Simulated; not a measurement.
# C4H10Te: results and run times by method

C4H10Te (SMILES CC[Te]CC) has 15 atoms, and is taken here as neutral and with spin multiplicity 1. A run at the r²SCAN-D4/def2-SVP level (132 basis functions) needed 5.1 s, on 2 threads of an Arm Neoverse N1.

Neighbour distances: C–Te 2.18 Å, C–C 1.51 to 1.52 Å, C–H 1.09 Å. Single points, computed with an electronic-structure code. Hardware for each run: 2 threads of an Arm Neoverse N1.
- r²SCAN-D4 (def2-SVP, 132 functions; no search from other starts; core potential): 5.1 s; energy −426.33498 hartree
- HF (STO-3G, 57 functions): 0.84 s; energy −6702.59154 hartree

No cost ratio is given, since the runs differ in settings.

The r²SCAN-D4/def2-SVP run was launched with `dft run input.yaml --threads 2 --pin off --max-ram 4350MiB --events-out events.jsonl --progress --plain --runs-dir runs`.

Each time is the wall time of a single run on a shared host, where other jobs can slow it. The program was a development build of December 2026, and later builds may differ in speed. Unless noted, its times include a search for a lower state from other starts. Results belong to these settings; their convergence is not shown here.
